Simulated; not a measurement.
What PBE and CCSD(T) cost for C2HN

C2HN has 4 atoms, and is taken here as neutral and with spin multiplicity 1. A run at the CCSD(T)/def2-TZVPP level (107 basis functions) needed 1.3 s, on 2 threads of an Arm Neoverse V2. Every run below took under ten seconds.

Neighbour distances: C–N 1.29 to 1.40 Å, C–C 1.39 Å, C–H 1.08 Å. Single points, computed with an electronic-structure code. Settings: def2-TZVPP (107 functions). Hardware for each run: 2 threads of an Arm Neoverse V2.

Method     Energy (hartree)  Correlation energy (hartree)  HOMO–LUMO gap (eV)  Wall time  Notes
PBE-D4     −131.29158        –                             –                   0.45 s
r²SCAN-D4  −131.37232        –                             –                   0.95 s
B3LYP-D4   −131.45472        –                             –                   0.55 s
PBE0-D4    −131.29458        –                             5.70                0.55 s
ωB97M-V    −131.41614        –                             –                   1.8 s
CCSD(T)    −131.17837        −0.50220                      –                   1.3 s      3 frozen orbitals

With matching settings and hardware, CCSD(T) took about 0.72 times as long as ωB97M-V. A ratio under one can come from fewer iterations or a quieter host.

The CCSD(T) run was launched with:
    dft run in.yaml --threads 2 --pin off --events-out ev --progress --plain --max-ram 4352MiB

Each time is the wall time of a single run on a shared host, where other jobs can slow it. The times of the program are those of a development build of December 2026. Unless noted, its times include a search for a lower state from other starts. Results belong to these settings; their convergence is not shown here.
